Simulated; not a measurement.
# C2HOZn at 2 levels of theory: results, times and hardware

C2HOZn has 5 atoms, and is taken here with a charge of +1 and with spin multiplicity 1. A run at the r²SCAN-D4/def2-SVP level (78 basis functions) finished in 4.8 s, on 1 thread of an AMD EPYC (Zen 3). Every run below took under ten seconds.

Neighbour distances: Zn–C 2.04 Å, C–O 1.26 to 1.47 Å, C–C 1.38 Å, C–H 1.08 Å. Single points, run with an electronic-structure code. Hardware for each run: 1 thread of an AMD EPYC (Zen 3).
- r²SCAN-D4 (def2-SVP, 78 functions; no search from other starts): 4.8 s; energy −1930.49000 hartree
- HF (STO-3G, 34 functions): 5.7 s; energy −1906.13572 hartree

No ratio is drawn from the two times, since the runs differ in settings. A busy host probably lengthened the run of HF/STO-3G.

The r²SCAN-D4/def2-SVP run was launched with `dft run input.yaml --threads 1 --pin off --max-ram 2610MiB --events-out events.jsonl --progress --plain --runs-dir runs`.

Times are wall-clock times, each measured once on a shared host, where other jobs can slow it. The program was a development build of December 2026, and later builds may differ in speed. Unless noted, its times include a search for a lower state from other starts. The results hold for the settings shown, and need not be converged.
